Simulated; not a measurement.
Timings for C4H7NSi: r²SCAN and PBE0

C4H7NSi (SMILES N[SiH]1C=CC=C1) has 13 atoms, and is taken here as neutral and with spin multiplicity 3, which need not be its ground state. A run at the PBE0/def2-SVPD level (180 basis functions) needed 6.9 s, on 2 threads of an Intel Xeon 6975P-C (Granite Rapids). Every run below took under ten seconds.

Neighbour distances include: Si–N 1.73 Å, Si–C 1.88 to 1.89 Å, C–C 1.35 to 1.49 Å, Si–H 1.49 Å. Single point, computed with an electronic-structure code. Settings: def2-SVPD (180 functions); unrestricted. PBE0 took 6.9 s on 2 threads of an Intel Xeon 6975P-C (Granite Rapids). Result: energy −500.17263 hartree.

Another geometry was used too. Neighbour distances include: Si–N 1.73 Å, Si–C 1.89 to 1.90 Å, C–C 1.34 to 1.46 Å, Si–H 1.46 Å. Single point, computed with an electronic-structure code. Settings: def2-SVP (123 functions); unrestricted; no search from other starts. r²SCAN-D4 took 2.5 s on 2 threads of an Intel Xeon 6975P-C (Granite Rapids). Result: energy −500.38120 hartree.

The PBE0/def2-SVPD run was launched with:
    dft run input.yaml --threads 2 --pin off --max-ram 5220MiB --events-out events.jsonl --progress --plain --runs-dir runs

Each time is the wall time of a single run on a host shared with other jobs, which makes it rough. The times of the program are those of a development build of December 2026. Unless noted, its times include a search for a lower state from other starts. Results belong to these settings; their convergence is not shown here.
